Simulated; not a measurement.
# C2H6GeO2Si: results and run times by method

C2H6GeO2Si (SMILES O=[CH][GeH]([SiH3])[CH]=O) has 12 atoms, and is taken here as neutral and with spin multiplicity 1. A run at the CCSD(T)/def2-SVP level (136 basis functions) needed 14 s, on 2 threads of an Intel Xeon 6975P-C (Granite Rapids). Every run below took under a minute.

Neighbour distances include: Ge–Si 2.39 Å, Ge–C 2.02 to 2.03 Å, C–O 1.21 to 1.22 Å, Ge–H 1.55 Å. Single points, run with an electronic-structure code. Hardware for each run: 2 threads of an Intel Xeon 6975P-C (Granite Rapids).
- MP2 (def2-TZVPP, 298 functions; 18 frozen orbitals): 9.0 s; energy −2594.45580 hartree, correlation energy −1.15279 hartree
- CCSD(T) (def2-SVP, 136 functions; 18 frozen orbitals): 14 s; energy −2593.68843 hartree, correlation energy −1.02718 hartree

No cost ratio is given, since the runs differ in settings.

Another geometry was used too. Neighbour distances include: Ge–Si 2.37 Å, Ge–C 2.00 Å, C–O 1.20 Å, Ge–H 1.52 Å. Single point, computed with an electronic-structure code. Settings: def2-SVP (136 functions); no search from other starts. r²SCAN-D4 took 1.3 s on 2 threads of an Intel Xeon 6975P-C (Granite Rapids). Result: energy −2596.03105 hartree, HOMO–LUMO gap 2.91 eV.

The CCSD(T)/def2-SVP run was launched with `dft run input.yaml --threads 2 --pin off --max-ram 5220MiB --events-out events.jsonl --progress --plain --runs-dir runs`.

Each time is the wall time of a single run on a shared host, where other jobs can slow it. The times of the program are those of a development build of December 2026. Unless noted, its times include a search for a lower state from other starts. The results hold for the settings shown, and need not be converged.
